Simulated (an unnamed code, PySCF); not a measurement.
# How long does CCSD(T) take for AlNH2Br2?

AlNH2Br2 (SMILES [NH2][Al]([Br])[Br]) has 6 atoms, and is taken here as neutral and with spin multiplicity 1. A run at the CCSD(T)/def2-TZVPP level (197 basis functions) needed 3.3 min in the unnamed code, on 4 threads of an AMD EPYC.

Neighbour distances: Al–Br 2.24 Å, Al–N 1.75 Å, N–H 1.01 Å. Single points, computed with the unnamed code. Each one ran with 4 threads of an AMD EPYC.

| Method | Basis | Energy (hartree) | Correlation energy (hartree) | HOMO–LUMO gap (eV) | Dipole (D) | Wall time | Notes |
| --- | --- | --- | --- | --- | --- | --- | --- |
| BLYP-D4 | def2-TZVPP (197 functions) | −5446.95989 | – | 4.89 | – | 9.0 s |  |
| revPBE-D4 | def2-TZVPP (197 functions) | −5446.40897 | – | 5.02 | – | 9.7 s |  |
| B97M-V | def2-TZVPP (197 functions) | −5445.92243 | – | 5.62 | – | 20 s |  |
| r²SCAN-D4 | def2-TZVPP (197 functions) | −5446.83342 | – | 5.71 | 2.28 | 15 s | also forces |
| HSE06-D4 | def2-TZVPP (197 functions) | −5446.14728 | – | 6.42 | – | 13 s |  |
| PBE0-D4 | def2-TZVPP (197 functions) | −5446.14727 | – | 7.19 | – | 13 s |  |
| r²SCAN0-D4 | def2-TZVPP (197 functions) | −5446.82096 | – | 7.67 | – | 19 s |  |
| B2PLYP | def2-TZVPP (197 functions) | −5445.99354 | – | – | – | 15 s | 24 frozen orbitals |
| MP2 | def2-QZVPP (365 functions) | −5444.19351 | −1.48906 | – | – | 46 s | 24 frozen orbitals |
| RPA@PBE | def2-TZVPP (197 functions) | −5443.80683 | −1.26211 | – | – | 8.0 s | 24 frozen orbitals |
| CCSD(T) | def2-TZVPP (197 functions) | −5443.47562 | −0.87959 | – | – | 3.3 min | 24 frozen orbitals |

On like hardware and at like settings, B2PLYP/def2-TZVPP took about 0.77 times as long as B97M-V/def2-TZVPP, RPA@PBE/def2-TZVPP about 0.41 times and CCSD(T)/def2-TZVPP about 10 times. A ratio under one can come from fewer iterations or a quieter host. No ratio to B97M-V/def2-TZVPP is drawn for HSE06-D4/def2-TZVPP, PBE0-D4/def2-TZVPP or MP2/def2-QZVPP, because of different settings or possibly different loads on the hosts.

Neighbour distances: Al–Br 2.24 Å, Al–N 1.75 Å, N–H 1.01 Å. Single points, computed with PySCF 2.14.0. Settings: def2-TZVPP (197 functions); density fitting. Each run used 2 threads of an Intel Xeon 6975P-C (Granite Rapids).

| Method | Energy (hartree) | Correlation energy (hartree) | HOMO–LUMO gap (eV) | Dipole (D) | Notes |
| --- | --- | --- | --- | --- | --- |
| PBE-D4 | −5445.94025 | – | 4.95 | 2.23 |  |
| r²SCAN-D4 | −5446.83320 | – | 5.71 | 2.28 |  |
| PBE0-D4 | −5446.14734 | – | 7.19 | 2.24 |  |
| PBE-QIDH | −5445.35106 | – | – | – | 34 frozen orbitals |
| MP2 | −5443.19803 | −0.60214 | – | – | 34 frozen orbitals |
| CCSD(T) | −5443.26172 | −0.66584 | – | – | 34 frozen orbitals |

MP2 gives 90 % of the correlation energy of CCSD(T).

The CCSD(T)/def2-TZVPP (unnamed code) run was launched with `dft run in.yaml --threads 4 --pin off --events-out ev --progress --plain --max-ram 10444MiB`.

Times are wall-clock times, each measured once on a shared host, where other jobs can slow it. The unnamed code was a development build of December 2026, and later builds may differ in speed. Unless noted, its times include a search for a lower state from other starts. The results hold for the settings shown, and need not be converged.
